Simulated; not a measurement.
# GaB2H6O2: results and run times by method

GaB2H6O2 (SMILES B[O+](B)[GaH][OH]) has 11 atoms, and is taken here with a charge of +1 and with spin multiplicity 1. A run at the r²SCAN-D4/def2-SVP level (118 basis functions) needed 2.5 s, on 2 threads of an Arm Neoverse V2. Every run below took under ten seconds.

Neighbour distances include: Ga–O 1.69 to 2.12 Å, B–O 1.37 to 1.39 Å, Ga–H 1.52 Å, O–H 0.96 Å. Single points, run with an electronic-structure code. Each one ran with 2 threads of an Arm Neoverse V2.

| Method | Basis | Energy (hartree) | HOMO–LUMO gap (eV) | Wall time | Notes |
| --- | --- | --- | --- | --- | --- |
| r²SCAN-D4 | def2-SVP (118 functions) | −2127.88075 | 6.06 | 2.5 s | no search from other starts |
| HF | STO-3G (44 functions) | −2100.76159 | – | 0.24 s |  |

No cost ratio is given, since the runs differ in settings.

The r²SCAN-D4/def2-SVP run was launched with `dft run input.yaml --threads 2 --pin off --max-ram 4350MiB --events-out events.jsonl --progress --plain --runs-dir runs`.

Times are wall-clock times, each measured once on a host shared with other jobs, which makes it rough. The times of the program are those of a development build of December 2026. Unless noted, its times include a search for a lower state from other starts. Results belong to these settings; their convergence is not shown here.
